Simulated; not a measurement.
# Timings for C6H3FN2: r²SCAN, CCSD(T) and more

C6H3FN2 (SMILES C#Cc1nccnc1F) has 12 atoms, and is taken here as neutral and with spin multiplicity 1. A run at the CCSD(T)/def2-SVP level (141 basis functions) finished in 19 s, on 2 threads of an Intel Xeon 6975P-C (Granite Rapids). Every run below took under a minute.

Neighbour distances: C–F 1.32 Å, C–N 1.30 to 1.33 Å, C–C 1.21 to 1.43 Å, C–H 1.07 to 1.09 Å. Single points, run with an electronic-structure code. Each run used 2 threads of an Intel Xeon 6975P-C (Granite Rapids).
- MP2 (def2-TZVPP, 321 functions; 9 frozen orbitals): 12 s; energy −438.91935 hartree, correlation energy −1.54571 hartree
- CCSD(T) (def2-SVP, 141 functions; 9 frozen orbitals): 19 s; energy −438.20275 hartree, correlation energy −1.33436 hartree

No ratio is drawn from the two times, since the runs differ in settings.

Another geometry was used too. Neighbour distances: C–F 1.33 Å, C–N 1.31 to 1.33 Å, C–C 1.20 to 1.41 Å, C–H 1.05 to 1.08 Å. Single point, computed with an electronic-structure code. Settings: def2-SVP (141 functions); no search from other starts. r²SCAN-D4 took 1.5 s on 2 threads of an Intel Xeon 6975P-C (Granite Rapids). Result: energy −439.14159 hartree, HOMO–LUMO gap 3.78 eV.

The CCSD(T)/def2-SVP run was launched with `dft run input.yaml --threads 2 --pin off --max-ram 5220MiB --events-out events.jsonl --progress --plain --runs-dir runs`.

Times are wall-clock times, each measured once on a host shared with other jobs, which makes it rough. The program was a development build of December 2026, and later builds may differ in speed. Unless noted, its times include a search for a lower state from other starts. Results belong to these settings; their convergence is not shown here.
